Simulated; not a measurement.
# What r²SCAN and CCSD(T) cost for C6H4O

C6H4O (SMILES C#CC1=CC(=O)C1) has 11 atoms, and is taken here as neutral and with spin multiplicity 1. A run at the CCSD(T)/def2-SVP level (118 basis functions) took 16 s, on 2 threads of an Intel Xeon at 2.7 GHz.

Neighbour distances: C–O 1.20 Å, C–C 1.22 to 1.56 Å, C–H 1.07 to 1.10 Å. Single points, computed with an electronic-structure code. Each run used 2 threads of an Intel Xeon at 2.7 GHz.

| Method | Basis | Energy (hartree) | Correlation energy (hartree) | Wall time | Notes |
| --- | --- | --- | --- | --- | --- |
| MP2 | def2-TZVPP (273 functions) | −305.54034 | −1.14806 | 9.0 s | 7 frozen orbitals |
| CCSD(T) | def2-SVP (118 functions) | −305.06448 | −1.01968 | 16 s | 7 frozen orbitals |

No ratio is drawn from the two times, since the runs differ in settings.

Another geometry was used too. Neighbour distances: C–O 1.20 Å, C–C 1.20 to 1.55 Å, C–H 1.05 to 1.09 Å. Single point, run with an electronic-structure code. Settings: def2-SVP (118 functions); no search from other starts. r²SCAN-D4 took 1.7 s on 2 threads of an Intel Xeon at 2.7 GHz. Result: energy −305.73924 hartree.

The CCSD(T)/def2-SVP run was launched with `dft run input.yaml --threads 2 --pin off --max-ram 4350MiB --events-out events.jsonl --progress --plain --runs-dir runs`.

Times are wall-clock times, each measured once on a host shared with other jobs, which makes it rough. The times of the program are those of a development build of December 2026. Unless noted, its times include a search for a lower state from other starts. The results hold for the settings shown, and need not be converged.
